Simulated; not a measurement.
# C4H6Cl2O2 at 2 levels of theory: results, times and hardware

C4H6Cl2O2 (SMILES ClC(Cl)C1OCCO1) has 14 atoms, and is taken here as neutral and with spin multiplicity 1. A run at the r²SCAN-D4/def2-SVP level (150 basis functions) needed 2.4 s, on 4 threads of an Arm Neoverse V1. Every run below took under ten seconds.

Neighbour distances: C–Cl 1.77 Å, C–O 1.39 to 1.42 Å, C–C 1.54 to 1.55 Å, C–H 1.09 to 1.10 Å. Single points, run with an electronic-structure code. Each one ran with 4 threads of an Arm Neoverse V1.

| Method | Basis | Energy (hartree) | Wall time | Notes |
| --- | --- | --- | --- | --- |
| r²SCAN-D4 | def2-SVP (150 functions) | −1226.11490 | 2.4 s | no search from other starts |
| HF | STO-3G (54 functions) | −1209.97760 | 0.26 s |  |

No ratio is drawn from the two times, since the runs differ in settings.

The r²SCAN-D4/def2-SVP run was launched with `dft run input.yaml --threads 4 --pin off --max-ram 7830MiB --events-out events.jsonl --progress --plain --runs-dir runs`.

Each time is the wall time of a single run on a shared host, where other jobs can slow it. The times of the program are those of a development build of December 2026. Unless noted, its times include a search for a lower state from other starts. Results belong to these settings; their convergence is not shown here.
